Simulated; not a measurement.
# What LDA and CCSD(T) cost for CH8BGaSn

CH8BGaSn (SMILES C[BH][SnH2][GaH2]) has 12 atoms, and is taken here as neutral and with spin multiplicity 1. A run at the CCSD(T)/def2-TZVPP level (272 basis functions) needed 17 s, on one NVIDIA H100 GPU and 2 threads of an AMD EPYC 7R13 (Zen 3).

Neighbour distances include: Ga–Sn 2.62 Å, B–Sn 2.25 Å, B–C 1.55 Å, Sn–H 1.71 to 1.72 Å. Single points, computed with an electronic-structure code. Settings: core potential. Each run used one NVIDIA H100 GPU and 2 threads of an AMD EPYC 7R13 (Zen 3).

| Method | Basis | Energy (hartree) | Correlation energy (hartree) | HOMO–LUMO gap (eV) | Dipole (D) | Wall time | Notes |
| --- | --- | --- | --- | --- | --- | --- | --- |
| LDA | def2-TZVPP (272 functions) | −2202.81345 | – | 2.74 | – | 9.5 s |  |
| BLYP-D4 | def2-TZVPP (272 functions) | −2206.88310 | – | 2.80 | – | 10 s |  |
| B97M-V | def2-TZVPP (272 functions) | −2206.55258 | – | 3.16 | – | 13 s |  |
| r²SCAN-D4 | def2-TZVPP (272 functions) | −2206.92725 | – | 3.27 | 1.43 | 15 s | also forces |
| HSE06-D4 | def2-TZVPP (272 functions) | −2206.56231 | – | 3.83 | – | 15 s |  |
| PBE0-D4 | def2-TZVPP (272 functions) | −2206.57038 | – | 4.58 | – | 12 s |  |
| ωB97X-V | def2-TZVPP (272 functions) | −2206.69102 | – | 8.60 | – | 14 s |  |
| PBE-QIDH | def2-TZVPP (272 functions) | −2206.01887 | – | – | – | 12 s | 15 frozen orbitals |
| MP2 | def2-QZVPP (525 functions) | −2205.16204 | −1.32354 | – | – | 15 s | 15 frozen orbitals |
| RPA@PBE | def2-TZVPP (272 functions) | −2205.10060 | −1.37818 | – | – | 16 s | 15 frozen orbitals |
| CCSD(T) | def2-TZVPP (272 functions) | −2204.70726 | −0.91391 | – | – | 17 s | 15 frozen orbitals |

No ratio to LDA/def2-TZVPP is drawn for the higher levels, because of different settings or a GPU on a shared host.

The CCSD(T)/def2-TZVPP run was launched with `dft run in.yaml --threads 2 --pin off --events-out ev --progress --plain --max-ram 32768MiB --backend cuda --devices 0, --max-vram 18GiB`.

Times are wall-clock times, each measured once on a host shared with other jobs, which makes it rough. Other jobs may have used the GPU too. The times of the program are those of a development build of December 2026. Unless noted, its times include a search for a lower state from other starts. Results belong to these settings; their convergence is not shown here.
